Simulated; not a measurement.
Timings for SiPO: PBE, CCSD(T) and more

SiPO has 3 atoms, and is taken here with a charge of +1 and with spin multiplicity 5, which need not be its ground state. A run at the CCSD(T)/def2-QZVPP level (197 basis functions) finished in 87 s, on 4 threads of an Intel Xeon 6975P-C (Granite Rapids). Every run below took under five minutes.

Neighbour distances: Si–P 2.27 Å, P–O 1.48 Å. Single points, computed with an electronic-structure code.

Method    Basis                       Energy (hartree)  Correlation energy (hartree)  Wall time  Hardware                                            Notes
PBE       cc-pVDZ (50 functions)      −705.19022        –                             8.0 s      1 thread, Arm Neoverse V1                           unrestricted
r²SCAN    cc-pVDZ (50 functions)      −705.48042        –                             9.0 s      1 thread, Arm Neoverse V1                           unrestricted; also forces
HF        cc-pVDZ (50 functions)      −704.08604        –                             4.9 s      1 thread, Arm Neoverse V1                           unrestricted
B3LYP     cc-pVDZ (50 functions)      −705.58488        –                             2.6 s      1 thread, Arm Neoverse V1                           unrestricted
HSE06     cc-pVDZ (50 functions)      −705.21249        –                             3.1 s      1 thread, Arm Neoverse V1                           unrestricted
r²SCAN0   cc-pVDZ (50 functions)      −705.44901        –                             6.5 s      1 thread, Arm Neoverse V1                           unrestricted
B2PLYP    cc-pVDZ (50 functions)      −705.23981        –                             11 s       1 thread, Arm Neoverse V1                           11 frozen orbitals; unrestricted
MP2       6-31G* (53 functions)       −704.32849        −0.28737                      13 s       1 thread, Arm Neoverse V1                           11 frozen orbitals; restricted open-shell; density fitting
RPA@PBE   cc-pVDZ (50 functions)      −704.58286        −0.54848                      13 s       1 thread, Arm Neoverse V1                           11 frozen orbitals; unrestricted
CCSD(T)   6-31++G** (65 functions)    −704.39556        −0.34176                      39 s       1 thread, Arm Neoverse V1                           11 frozen orbitals; unrestricted
CCSD(T)   def2-TZVPP (115 functions)  −704.57933        −0.43289                      26 s       1 × NVIDIA H100 + 2 threads, AMD EPYC 7R13 (Zen 3)  11 frozen orbitals; unrestricted
CCSD(T)   def2-QZVPP (197 functions)  −704.63042        −0.46171                      87 s       4 threads, Intel Xeon 6975P-C (Granite Rapids)      11 frozen orbitals; unrestricted
CCSDT     6-31G (35 functions)        −705.47331        −0.21855                      20 s       1 thread, Arm Neoverse V1                           11 frozen orbitals; unrestricted; scalar-relativistic
CCSDT(Q)  cc-pVDZ (50 functions)      −704.44096        −0.35492                      87 s       1 thread, Arm Neoverse V1                           11 frozen orbitals; unrestricted

No ratio to PBE/cc-pVDZ is drawn for the higher levels, because of different hardware or settings or searches for a lower state. The T1 diagnostic reaches 0.076, so coupled cluster is less dependable here than usual.

The CCSD(T)/def2-QZVPP run was launched with:
    dft run in.yaml --threads 4 --pin off --events-out ev --progress --plain --max-ram 9574MiB

Each time is the wall time of a single run on a shared host, where other jobs can slow it. Other jobs may have used the GPU too. The program was a development build of December 2026, and later builds may differ in speed. Unless noted, its times include a search for a lower state from other starts. Results belong to these settings; their convergence is not shown here.
